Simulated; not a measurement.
# How long does CCSD(T) take for CBSe2?

CBSe2 (SMILES [Se]=BC#[Se+]) has 4 atoms, and is taken here with a charge of +1 and with spin multiplicity 1. A run at the CCSD(T)/def2-TZVPP level (158 basis functions) took 24 s, on 2 threads of an Arm Neoverse V1. Every run below took under a minute.

Neighbour distances: C–Se 1.64 Å, B–Se 1.73 Å, B–C 1.47 Å. Single points, computed with an electronic-structure code. Each one ran with 2 threads of an Arm Neoverse V1.

| Method | Basis | Energy (hartree) | Correlation energy (hartree) | HOMO–LUMO gap (eV) | Wall time | Notes |
| --- | --- | --- | --- | --- | --- | --- |
| PBE0 | def2-TZVPD (188 functions) | −4865.09809 | – | 3.54 | 9.9 s | also forces |
| CCSD(T) | def2-TZVPP (158 functions) | −4862.73923 | −0.81472 | – | 24 s | 20 frozen orbitals |

No cost ratio is given, since the runs differ in settings.

Another geometry was used too. Neighbour distances: C–Se 1.65 Å, B–Se 1.72 Å, B–C 1.43 Å. Single point, computed with an electronic-structure code. Settings: def2-SVP (92 functions); no search from other starts. r²SCAN-D4 took 1.7 s on 2 threads of an Arm Neoverse V1. Result: energy −4865.05368 hartree.

The CCSD(T)/def2-TZVPP run was launched with `dft run input.yaml --threads 2 --pin off --max-ram 4350MiB --events-out events.jsonl --progress --plain --runs-dir runs`.

Times are wall-clock times, each measured once on a shared host, where other jobs can slow it. The times of the program are those of a development build of December 2026. Unless noted, its times include a search for a lower state from other starts. The results hold for the settings shown, and need not be converged.
